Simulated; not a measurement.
# Rb2GeS3: results and run times by method

The system is a crystal of composition Rb2GeS3. A relaxation of cell and atoms at the r²SCAN level (12 atoms, 3×3×3 k mesh) finished in 76 s, on 2 threads of an Intel Xeon 6975P-C (Granite Rapids), building on an earlier run. Every run below took under five minutes.

Starting cell: 12 atoms, space group C2/m, edges of 7.469, 7.469 and 11.032 Å, angles of 51°, 51° and 54.4°, 29.45 Å³ per atom. Relaxation of cell and atoms, computed with an electronic-structure code. Further output: DOS, populations and fields on a grid. Settings: plane waves to 500 eV with PAW; a 3×3×3 k mesh; no spin polarisation; started from an earlier run. r²SCAN took 76 s on 2 threads of an Intel Xeon 6975P-C (Granite Rapids). Result: relaxed volume 31.01 Å³/atom, gap 2.71 eV.

Starting cell: 12 atoms, space group C2/m, edges of 6.984, 7.643 and 8.787 Å, angles of 93.5°, 66.6° and 117.2°, 31.55 Å³ per atom. Relaxation of cell and atoms, computed with an electronic-structure code. Further output: DOS, populations and fields on a grid. Settings: plane waves to 420 eV with PAW; a 3×3×3 k mesh; no spin polarisation; started from an earlier run. PBE took 84 s on 2 threads of an Arm Neoverse V1. Result: relaxed volume 32.50 Å³/atom, gap 2.28 eV.

The r²SCAN run was launched with `dft run input.yaml --threads 2 --pin off --max-ram 3584MiB --backend cpu --events-out ev --progress --plain --runs-dir out`.

Times are wall-clock times, each measured once on a shared host, where other jobs can slow it. The times of the program are those of a development build of December 2026. Gaps are read on the k mesh, which can miss the band edges. The results hold for the settings shown, and need not be converged.
